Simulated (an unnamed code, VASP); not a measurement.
# What PBE cost for TmN

The system is a crystal of composition TmN. A run at the r²SCAN+U level (4 atoms, 9×9×9 k mesh) finished in the unnamed code, on 4 threads of an AMD EPYC 9R14 (Zen 4).

Cell: 2 atoms, space group R-3m, edges of 4.232 Å, angles of 34.3°, 10.72 Å³ per atom. Single points with forces, stress and populations, run with VASP 6.6.1. Settings: a 9×9×9 k mesh; spin-polarised.

| Method | Basis | Gap (eV) | Pressure (GPa) | Net moment (μB) | Wall time | Hardware | Notes |
| --- | --- | --- | --- | --- | --- | --- | --- |
| PBE+U | PAW (N, Tm), 520 eV | none | 41.2 | 0.00 | 12 min | 1 MPI rank, Intel Xeon Platinum 8259CL (Cascade Lake) | U = 2 eV on Tm |
| PBEsol+U | PAW (N, Tm), 600 eV | none | 37.7 | 2.00 | 30 min | 1 MPI rank, Intel Xeon Platinum 8375C (Ice Lake) | U = 7 eV on Tm |

No cost ratio is given, since the runs differ in hardware and settings.

Another cell: 4 atoms, space group R-3m, edges of 8.088, 8.088 and 8.464 Å, angles of 17.1°, 17.1° and 17.7°, 10.72 Å³ per atom. Single point with forces, stress and populations, computed with the unnamed code. Settings: plane waves to 500 eV with PAW; a 9×9×9 k mesh; spin-polarised; r²SCAN+U (U = 2 eV on Tm). Result: no gap, pressure 50.1 GPa.

The r²SCAN+U run was launched with `dft run input.yaml --threads 4 --pin off --max-ram 6144MiB --backend cpu --events-out ev --progress --plain --runs-dir out`.

Each time is the wall time of a single run on a shared host, where other jobs can slow it. The unnamed code was a development build of December 2026. Some runs may not have reached the lowest state. Results belong to these settings; their convergence is not shown here.
